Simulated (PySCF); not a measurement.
# C5H5NO at 4 levels of theory: results, times and hardware

C5H5NO (SMILES O=c1cc[nH]cc1) has 12 atoms, and is taken here as neutral and with spin multiplicity 1. A run at the PBE0-D3(BJ)/def2-TZVP level (247 basis functions) needed 14 s in PySCF, on 1 thread of an Arm Neoverse V1.

Neighbour distances include: C–O 1.22 Å, C–N 1.37 Å, C–C 1.36 to 1.47 Å, N–H 1.01 Å. Single points, run with PySCF 2.14.0 (with in-house routines). Settings: def2-TZVP (247 functions); density fitting.

| Method | Energy (hartree) | HOMO–LUMO gap (eV) | Dipole (D) | Wall time | Hardware |
| --- | --- | --- | --- | --- | --- |
| M06-L | −323.58204 | 3.96 | 6.71 | 76 s | 1 thread, Arm Neoverse N1 |
| B97-2 | −323.51453 | 5.71 | 6.87 | 14 s | 1 thread, Arm Neoverse V1 |
| CAM-B3LYP-D3(BJ) | −323.48292 | 8.33 | 6.99 | 16 s | 1 thread, Arm Neoverse V1 |
| PBE0-D3(BJ) | −323.26731 | 6.01 | 6.89 | 14 s | 1 thread, Arm Neoverse V1 |

No ratio to M06-L is drawn for B97-2, CAM-B3LYP-D3(BJ) or PBE0-D3(BJ), since the runs differ in hardware and settings.

Times are wall-clock times, each measured once on a host shared with other jobs, which makes it rough. Results belong to these settings; their convergence is not shown here.
